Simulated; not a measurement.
# How long does CCSD(T) take for C2H5AlSi?

C2H5AlSi has 9 atoms, and is taken here as neutral and with spin multiplicity 1. A run at the CCSD(T)/def2-TZVPP level (216 basis functions) took 66 s, on 2 threads of an Arm Neoverse V2.

Neighbour distances include: Al–Si 2.82 Å, Si–C 1.90 to 1.95 Å, Al–C 1.91 Å, C–C 1.48 Å. Single points, computed with an electronic-structure code. Settings: def2-TZVPP (216 functions). Each run used 2 threads of an Arm Neoverse V2.
- PBE-D4: 2.8 s; energy −610.71238 hartree
- r²SCAN-D4: 6.0 s; energy −610.99603 hartree
- B3LYP-D4: 3.5 s; energy −611.15898 hartree
- PBE0-D4: 3.7 s; energy −610.77081 hartree, HOMO–LUMO gap 3.68 eV
- ωB97M-V: 13 s; energy −611.02294 hartree
- CCSD(T) (12 frozen orbitals): 66 s; energy −610.03758 hartree, correlation energy −0.58992 hartree

At the same numerical settings on the same kind of machine, r²SCAN-D4 took about 2.2 times as long as PBE-D4, ωB97M-V about 4.7 times and CCSD(T) about 24 times.

The CCSD(T) run was launched with `dft run in.yaml --threads 2 --pin off --events-out ev --progress --plain --max-ram 4352MiB`.

Times are wall-clock times, each measured once on a host shared with other jobs, which makes it rough. The program was a development build of December 2026, and later builds may differ in speed. Unless noted, its times include a search for a lower state from other starts. The results hold for the settings shown, and need not be converged.
